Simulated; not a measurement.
How long does CCSD(T) take for ZnHSCl?

ZnHSCl has 4 atoms, and is taken here as neutral and with spin multiplicity 3, which need not be its ground state. A run at the CCSD(T)/def2-TZVP level (128 basis functions) took 75 s, on 2 threads of an Arm Neoverse N1.

Neighbour distances: Zn–Cl 2.23 Å, Zn–S 2.42 Å, Zn–H 1.48 Å. Single points, computed with an electronic-structure code. Settings: unrestricted. Hardware for each run: 2 threads of an Arm Neoverse N1.

Method     Basis                    Energy (hartree)  Wall time  Notes
r²SCAN-D4  def2-SVP (72 functions)  −2637.76540       4.2 s      no search from other starts
HF         STO-3G (37 functions)    −2605.80608       9.3 s

No ratio is drawn from the two times, since the runs differ in settings. ⟨S²⟩ of the unrestricted determinant reaches 3.15, against 2.00 for a pure spin state.

Another geometry was used too. Neighbour distances: Zn–Cl 2.25 Å, Zn–S 2.44 Å, Zn–H 1.54 Å. Single point, computed with an electronic-structure code. Settings: def2-TZVP (128 functions); unrestricted. CCSD(T) (15 frozen orbitals) took 75 s on 2 threads of an Arm Neoverse N1. Result: energy −2636.41465 hartree, correlation energy −0.97847 hartree.

The CCSD(T)/def2-TZVP run was launched with:
    dft run input.yaml --threads 2 --pin off --max-ram 5220MiB --events-out events.jsonl --progress --plain --runs-dir runs

Times are wall-clock times, each measured once on a host shared with other jobs, which makes it rough. The times of the program are those of a development build of December 2026. Unless noted, its times include a search for a lower state from other starts. Results belong to these settings; their convergence is not shown here.
